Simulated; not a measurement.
# C4H4F2OSe at 2 levels of theory: results, times and hardware

C4H4F2OSe (SMILES COC1[Se]C(F)=C1F) has 12 atoms, and is taken here as neutral and with spin multiplicity 1. A run at the r²SCAN-D4/def2-SVP level (150 basis functions) finished in 2.3 s, on 4 threads of an Arm Neoverse V1. Every run below took under ten seconds.

Neighbour distances include: C–Se 1.92 to 2.02 Å, C–F 1.32 to 1.34 Å, C–O 1.38 to 1.42 Å, C–C 1.33 to 1.51 Å. Single points, run with an electronic-structure code. Hardware for each run: 4 threads of an Arm Neoverse V1.

| Method | Basis | Energy (hartree) | Wall time | Notes |
| --- | --- | --- | --- | --- |
| r²SCAN-D4 | def2-SVP (150 functions) | −2830.36653 | 2.3 s | no search from other starts |
| HF | STO-3G (57 functions) | −2795.36282 | 0.28 s |  |

No ratio is drawn from the two times, since the runs differ in settings.

The r²SCAN-D4/def2-SVP run was launched with `dft run input.yaml --threads 4 --pin off --max-ram 7830MiB --events-out events.jsonl --progress --plain --runs-dir runs`.

Times are wall-clock times, each measured once on a shared host, where other jobs can slow it. The times of the program are those of a development build of December 2026. Unless noted, its times include a search for a lower state from other starts. Results belong to these settings; their convergence is not shown here.
